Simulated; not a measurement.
# What HF and r²SCAN cost for C4H8AlCl

C4H8AlCl (SMILES C=C[CH2][Al]([CH3])[Cl]) has 14 atoms, and is taken here as neutral and with spin multiplicity 1. A run at the r²SCAN-D4/def2-SVP level (132 basis functions) needed 7.5 s, on 2 threads of an AMD EPYC (Zen 3). Every run below took under ten seconds.

Neighbour distances: Al–Cl 2.04 Å, Al–C 1.99 to 2.02 Å, C–C 1.32 to 1.49 Å, C–H 1.08 to 1.10 Å. Single points, computed with an electronic-structure code. Hardware for each run: 2 threads of an AMD EPYC (Zen 3).
- r²SCAN-D4 (def2-SVP, 132 functions; no search from other starts): 7.5 s; energy −859.43775 hartree, HOMO–LUMO gap 4.51 eV
- HF (STO-3G, 46 functions): 1.3 s; energy −847.96509 hartree

No cost ratio is given, since the runs differ in settings.

The r²SCAN-D4/def2-SVP run was launched with `dft run input.yaml --threads 2 --pin off --max-ram 5220MiB --events-out events.jsonl --progress --plain --runs-dir runs`.

Times are wall-clock times, each measured once on a shared host, where other jobs can slow it. The times of the program are those of a development build of December 2026. Unless noted, its times include a search for a lower state from other starts. Results belong to these settings; their convergence is not shown here.
